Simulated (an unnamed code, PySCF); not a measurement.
# C7H5ClO: results and run times by method

C7H5ClO (SMILES O=Cc1cccc(Cl)c1) has 14 atoms, and is taken here as neutral and with spin multiplicity 1.

Neighbour distances: C–Cl 1.73 Å, C–O 1.20 Å, C–C 1.38 to 1.48 Å, C–H 1.08 to 1.11 Å. NMR calculations, run with PySCF 2.14.0 (with in-house routines). Settings: pcSseg-2 (401 functions); density fitting. Each run used 2 threads of an Intel Xeon at 2.7 GHz.

| Method | Mean C shielding (ppm) | Mean H shielding (ppm) | HOMO–LUMO gap (eV) | Wall time | Notes |
| --- | --- | --- | --- | --- | --- |
| KT3 | 43.5 | 23.48 | 3.31 | 92 s |  |
| B97-2 | 36.6 | 23.26 | 5.13 | 77 s |  |
| PBE0 | 34.1 | 23.08 | 5.41 | 92 s | also field gradients |
| ωB97X-D | 32.7 | 23.16 | 8.87 | 1.7 min |  |

On like hardware and at like settings, ωB97X-D took about 1.1 times as long as KT3. No ratio to KT3 is drawn for PBE0, since the runs differ in settings.

Another geometry was used too. Neighbour distances: C–Cl 1.73 Å, C–O 1.20 Å, C–C 1.39 to 1.48 Å, C–H 1.09 to 1.12 Å. Single points, run with the unnamed code. Each run used 2 threads of an Arm Neoverse V2.

| Method | Basis | Energy (hartree) | Correlation energy (hartree) | Notes |
| --- | --- | --- | --- | --- |
| MP2 | def2-TZVPP (360 functions) | −803.99044 | −1.50616 | 13 frozen orbitals |
| CCSD(T) | def2-SVP (155 functions) | −803.25418 | −1.31235 | 13 frozen orbitals |

Another geometry was used too. Neighbour distances: C–Cl 1.73 Å, C–O 1.20 Å, C–C 1.38 to 1.47 Å, C–H 1.08 to 1.11 Å. Single point, run with the unnamed code. Settings: def2-SVP (155 functions); no search from other starts. r²SCAN-D4 result: energy −804.55446 hartree, HOMO–LUMO gap 3.48 eV.

The MP2/def2-TZVPP run was launched with `dft run input.yaml --threads 2 --pin off --max-ram 5220MiB --events-out events.jsonl --progress --plain --runs-dir runs`.

Times are wall-clock times, each measured once on a host shared with other jobs, which makes it rough. The results hold for the settings shown, and need not be converged.
